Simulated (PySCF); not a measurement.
# C7H11Yb: results and run times by method

C7H11Yb has 19 atoms, and is taken here with a charge of −1 and with spin multiplicity 1. A run at the B3LYP level (184 basis functions) needed 60 s in PySCF, on 4 threads of an Intel Xeon at 2.5 GHz (Skylake/Cascade Lake), building on an earlier run. Every run below took under five minutes.

Neighbour distances: Yb–C 2.60 to 2.89 Å, C–C 1.41 to 1.42 Å, C–H 1.09 to 1.11 Å. Single points with forces, computed with PySCF 2.14.0. Settings: Yb lcecp-0-SVP with ECP60, C def2-SVP, H def2-SVP (184 functions); density fitting; 14 f electrons in the core, outside the multiplicity; started from an earlier run. Hardware for each run: 4 threads of an Intel Xeon at 2.5 GHz (Skylake/Cascade Lake).

| Method | Energy (hartree) | HOMO–LUMO gap (eV) | Wall time |
| --- | --- | --- | --- |
| HF | −303.85680 | 8.58 | 19 s |
| B3LYP | −306.18861 | 3.79 | 60 s |

No cost ratio is given, because of a start from an earlier run.

The B3LYP run was launched with `OMP_NUM_THREADS=4 python run.py`.

Each time is the wall time of a single run on a shared host, where other jobs can slow it. The results hold for the settings shown, and need not be converged.
